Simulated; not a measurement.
# GeSiH6O3: results and run times by method

GeSiH6O3 (SMILES [OH][GeH]([OH])[O][SiH3]) has 11 atoms, and is taken here as neutral and with spin multiplicity 1. A run at the CCSD(T)/def2-TZVPP level (267 basis functions) finished in 12 s, on one NVIDIA H100 GPU and 2 threads of an AMD EPYC 7R13 (Zen 3).

Neighbour distances include: Ge–O 1.76 Å, Si–O 1.64 Å, Ge–H 1.52 Å, Si–H 1.48 to 1.49 Å. Single points, run with an electronic-structure code.

| Method | Basis | Energy (hartree) | Correlation energy (hartree) | HOMO–LUMO gap (eV) | Dipole (D) | Wall time | Hardware | Notes |
| --- | --- | --- | --- | --- | --- | --- | --- | --- |
| PBE-D4 | def2-TZVPP (267 functions) | −2595.30311 | – | 6.19 | 0.96 | 3.7 s | 2 threads, AMD EPYC 7R13 (Zen 3) | also forces |
| r²SCAN-D4 | def2-TZVPP (267 functions) | −2595.86941 | – | 7.01 | 0.98 | 7.0 s | 2 threads, AMD EPYC 7R13 (Zen 3) | also forces |
| B3LYP-D4 | def2-TZVPP (267 functions) | −2596.09649 | – | 8.09 | 0.97 | 9.0 s | 2 threads, AMD EPYC 7R13 (Zen 3) | also forces |
| PBE0-D4 | def2-TZVPP (267 functions) | −2595.38820 | – | 8.60 | – | 6.0 s | 2 threads, AMD EPYC 7R13 (Zen 3) |  |
| ωB97M-V | def2-TZVPP (267 functions) | −2595.80303 | – | 12.56 | 0.97 | 19 s | 2 threads, AMD EPYC 7R13 (Zen 3) | also forces |
| B2PLYP | def2-TZVPP (267 functions) | −2595.38297 | – | – | – | 10 s | 2 threads, AMD EPYC 7R13 (Zen 3) | 17 frozen orbitals |
| MP2 | def2-QZVPP (510 functions) | −2594.12701 | −1.42824 | – | – | 12 s | 1 × NVIDIA H100 + 2 threads, AMD EPYC 7R13 (Zen 3) | 17 frozen orbitals |
| CCSD(T) | def2-TZVPP (267 functions) | −2593.79520 | −1.15966 | – | – | 12 s | 1 × NVIDIA H100 + 2 threads, AMD EPYC 7R13 (Zen 3) | 17 frozen orbitals |

On like hardware and at like settings, r²SCAN-D4/def2-TZVPP took about 1.9 times as long as PBE-D4/def2-TZVPP, and ωB97M-V/def2-TZVPP about 5.2 times. No ratio to PBE-D4/def2-TZVPP is drawn for some of the others, since the runs differ in hardware or settings.

Neighbour distances at the start include: Ge–O 1.79 to 1.80 Å, Si–O 1.68 Å, Ge–H 1.54 Å, Si–H 1.50 to 1.51 Å. Geometry optimisation, computed with an electronic-structure code. Settings: def2-TZVP (214 functions). PBE0-D4 took 37 s on one NVIDIA H100 GPU and 2 threads of an AMD EPYC 7R13 (Zen 3). Result: energy −2595.38434 hartree, dipole 1.04 D.

The CCSD(T)/def2-TZVPP run was launched with `dft run in.yaml --threads 2 --pin off --events-out ev --progress --plain --max-ram 32768MiB --backend cuda --devices 0, --max-vram 18GiB`.

Times are wall-clock times, each measured once on a host shared with other jobs, which makes it rough. Other jobs may have used the GPU too. The times of the program are those of a development build of December 2026. Unless noted, its times include a search for a lower state from other starts. The results hold for the settings shown, and need not be converged.
